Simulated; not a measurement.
# The cost of calculations on C20H28B

C20H28B has 49 atoms, and is taken here with a charge of −1 and with spin multiplicity 1. A run at the B2PLYP/def2-TZVP level (819 basis functions) took 18 s, on one NVIDIA H100 GPU and 2 threads of an AMD EPYC 7R13 (Zen 3), building on an earlier run. Every run below took under a minute.

Neighbour distances: C–C 1.49 to 1.60 Å, B–C 1.56 Å, C–H 1.10 to 1.13 Å, B–H 1.22 Å. Single points, computed with an electronic-structure code. Settings: def2-TZVP (819 functions); no search from other starts; density fitting. Each one ran with one NVIDIA H100 GPU and 2 threads of an AMD EPYC 7R13 (Zen 3).

| Method | Energy (hartree) | HOMO–LUMO gap (eV) | Wall time | Notes |
| --- | --- | --- | --- | --- |
| PBE-D4 | −803.03397 | 0.46 | 12 s | started from an earlier run |
| PBE0-D4 | −803.15585 | 1.55 | 11 s |  |
| B2PLYP | −803.26783 | – | 18 s | 21 frozen orbitals; started from an earlier run |

No ratio to PBE-D4 is drawn for PBE0-D4 or B2PLYP, because of different settings or a start from an earlier run. The highest filled level lies above zero in at least one run, where the extra charge is then held only by the finite basis.

The B2PLYP run was launched with `dft run in.yaml --threads 2 --pin off --events-out ev --progress --plain --max-ram 32768MiB --backend cuda --devices 0, --max-vram 18GiB`.

Each time is the wall time of a single run on a host shared with other jobs, which makes it rough. Other jobs may have used the GPU too. The program was a development build of December 2026, and later builds may differ in speed. Results belong to these settings; their convergence is not shown here.
